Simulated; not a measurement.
# Timings for In2S: PBE and r²SCAN

The system is a crystal of composition In2S. A run at the r²SCAN level (6 atoms, 6×6×6 k mesh) took 51 s, on 1 thread of an Intel Xeon Platinum 8259CL (Cascade Lake). Every run below took under five minutes.

Cell: 6 atoms, space group I-42d, edges of 6.213, 6.213 and 6.046 Å, angles of 60.9°, 60.9° and 58.2°, 27.47 Å³ per atom. Single points with forces and stress, computed with an electronic-structure code. Settings: a 6×6×6 k mesh; no spin polarisation. Each one ran with 1 thread of an Intel Xeon Platinum 8259CL (Cascade Lake).

| Method | Basis | Gap (eV) | Pressure (GPa) | Largest force (eV/Å) | Wall time | Notes |
| --- | --- | --- | --- | --- | --- | --- |
| PBE | PAW, 420 eV | none | 0.0 | 0.001 | 3.1 min | also bands on a path, DOS, Bader charges, populations and fields on a grid |
| r²SCAN | PAW, 500 eV | none | −1.4 | 0.122 | 51 s |  |

No ratio is drawn from the two times, since the runs differ in settings.

The r²SCAN run was launched with `dft run input.yaml --threads 1 --pin off --max-ram 2560MiB --backend cpu --events-out ev --progress --plain --runs-dir out`.

Each time is the wall time of a single run on a shared host, where other jobs can slow it. The times of the program are those of a development build of December 2026. The results hold for the settings shown, and need not be converged.
